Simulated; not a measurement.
The cost of calculations on C4H6FNO2

C4H6FNO2 (SMILES CNC(=O)C(F)C=O) has 14 atoms, and is taken here as neutral and with spin multiplicity 1. A run at the CCSD(T)/def2-SVP level (142 basis functions) needed 35 s, on 4 threads of an Arm Neoverse V2. Every run below took under a minute.

Neighbour distances include: C–F 1.36 Å, C–O 1.20 to 1.22 Å, C–N 1.35 to 1.44 Å, C–C 1.52 to 1.53 Å. Single points, computed with an electronic-structure code. Each run used 4 threads of an Arm Neoverse V2.

Method   Basis                       Energy (hartree)  Correlation energy (hartree)  Wall time  Notes
MP2      def2-TZVPP (332 functions)  −460.32062        −1.55562                      7.8 s      8 frozen orbitals
CCSD(T)  def2-SVP (142 functions)    −459.54463        −1.32328                      35 s       8 frozen orbitals

No cost ratio is given, since the runs differ in settings.

Another geometry was used too. Neighbour distances include: C–F 1.38 Å, C–O 1.19 to 1.20 Å, C–N 1.34 to 1.44 Å, C–C 1.51 to 1.55 Å. Single point, computed with an electronic-structure code. Settings: def2-SVP (142 functions); no search from other starts. r²SCAN-D4 took 1.5 s on 4 threads of an Arm Neoverse V2. Result: energy −460.48658 hartree.

The CCSD(T)/def2-SVP run was launched with:
    dft run input.yaml --threads 4 --pin off --max-ram 7830MiB --events-out events.jsonl --progress --plain --runs-dir runs

Times are wall-clock times, each measured once on a shared host, where other jobs can slow it. The program was a development build of December 2026, and later builds may differ in speed. Unless noted, its times include a search for a lower state from other starts. Results belong to these settings; their convergence is not shown here.
